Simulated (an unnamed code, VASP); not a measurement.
# What PBE and G₀W₀+BSE@PBEsol cost for Cs2O

The system is a crystal of composition Cs2O. A run at the G₀W₀+BSE@PBEsol level (3 atoms, 4×4×4 k mesh) needed 52 min in VASP, with 1 MPI rank on an Intel Xeon Platinum 8488C (Sapphire Rapids).

Cell: 3 atoms, space group R-3m, edges of 7.176 Å, angles of 33.9°, 34.21 Å³ per atom. Single points, run with the unnamed code. Settings: a 6×6×6 k mesh; no spin polarisation.

| Method | Basis | Gap (eV) | Pressure (GPa) | Largest force (eV/Å) | Hardware | Notes |
| --- | --- | --- | --- | --- | --- | --- |
| PBE | PAW, 420 eV | 0.98 | 0.8 | 0.046 | 4 threads, Arm Neoverse N1 | also forces and stress |
| r²SCAN | PAW, 500 eV | 1.32 | 0.0 | 0.000 | 2 threads, Arm Neoverse V1 | also forces and stress |
| HSE06 | PAW, 420 eV | 1.93 | 0.1 | 0.106 | 4 threads, Arm Neoverse V1 | also forces, stress and bands on a path |
| G₀W₀@HSE06 | PAW, 420 eV | 2.15 | – | – | 1 × NVIDIA H100 + 2 threads, AMD EPYC 7R13 (Zen 3) | 562 empty bands; screening to 180 eV; contour deformation |
| G₀W₀@PBE | PAW, 420 eV | 1.62 | – | – | 1 × NVIDIA H100 + 2 threads, AMD EPYC 7R13 (Zen 3) | 562 empty bands; screening to 180 eV; contour deformation |
| G₀W₀@r²SCAN | PAW, 500 eV | 1.79 | – | – | 1 × NVIDIA H100 + 2 threads, AMD EPYC 7R13 (Zen 3) | 1091 empty bands; screening to 260 eV; contour deformation |

No ratio to PBE is drawn for the higher levels, since the runs differ in hardware and settings. From PBE to HSE06 the gap goes from 0.98 to 1.93 eV. The 2.15 eV of G₀W₀@HSE06 is a quasiparticle gap; its starting point has 1.93 eV.

Another cell: 3 atoms, space group R-3m, edges of 6.790 Å, angles of 36.5°, 33.10 Å³ per atom. Single points, computed with VASP 6.6.1. Settings: no spin polarisation.

| Method | Basis | k mesh | Gap (eV) | Lowest direct exciton (eV) | Pressure (GPa) | Largest force (eV/Å) | Wall time | Hardware | Notes |
| --- | --- | --- | --- | --- | --- | --- | --- | --- | --- |
| PBE | PAW (Cs_sv_GW, O_GW), 450 eV | 4×4×4 | 1.13 | – | – | 0.028 | 1.7 min | 1 MPI rank, AMD EPYC 7R43 (Zen 3) | also forces and stress |
| HSE06 | PAW (Cs_sv, O), 520 eV | 3×3×3 | 2.29 | – | 0.3 | 0.069 | 18 min | 1 MPI rank, AMD EPYC 9R14 (Zen 4) | also forces and stress |
| G₀W₀@PBE | PAW (Cs_sv_GW, O_GW), 450 eV | 4×4×4 | 1.79 | – | – | – | 84 min | 1 MPI rank, AMD EPYC 7R43 (Zen 3) | 254 bands; screening to 150 eV; PRECFOCK = Fast |
| G₀W₀+BSE@PBEsol | PAW (Cs_sv_GW, O_GW), 450 eV | 4×4×4 | 1.81 | 1.97 | – | – | 52 min | 1 MPI rank, Intel Xeon Platinum 8488C (Sapphire Rapids) | 237 bands; screening to 100 eV; BSE over 3 filled and 6 empty bands; PRECFOCK = Fast in GW |

No ratio to PBE is drawn for HSE06, G₀W₀@PBE or G₀W₀+BSE@PBEsol, since the runs differ in hardware or settings. The 1.79 eV of G₀W₀@PBE is a quasiparticle gap; its starting point has 1.13 eV. The exciton of G₀W₀+BSE@PBEsol is to be compared with that run's direct quasiparticle gap of 2.46 eV. The time of HSE06 includes a first step with PBE, which took 30 s. Of the 52 min for G₀W₀+BSE@PBEsol, the GW step itself took 42 min and the BSE step took 1.7 min.

Starting cell: 3 atoms, space group R-3m, edges of 6.982 Å, angles of 34.9°, 33.10 Å³ per atom. Relaxations at fixed volume, computed with the unnamed code. Settings: a 6×6×6 k mesh; no spin polarisation. Each run used 4 threads of an Arm Neoverse V1.

| Method | Basis | Gap (eV) |
| --- | --- | --- |
| RPBE-D4 | PAW, 420 eV | 1.33 |
| r²SCAN-D4 | PAW, 500 eV | 1.48 |

Each step of the G₀W₀+BSE@PBEsol run was launched with `mpirun -np 1 vasp_std > vasp.out`.

Times are wall-clock times, each measured once on a host shared with other jobs, which makes it rough. Gaps are read on the k mesh, which can miss the band edges. Results belong to these settings; their convergence is not shown here.
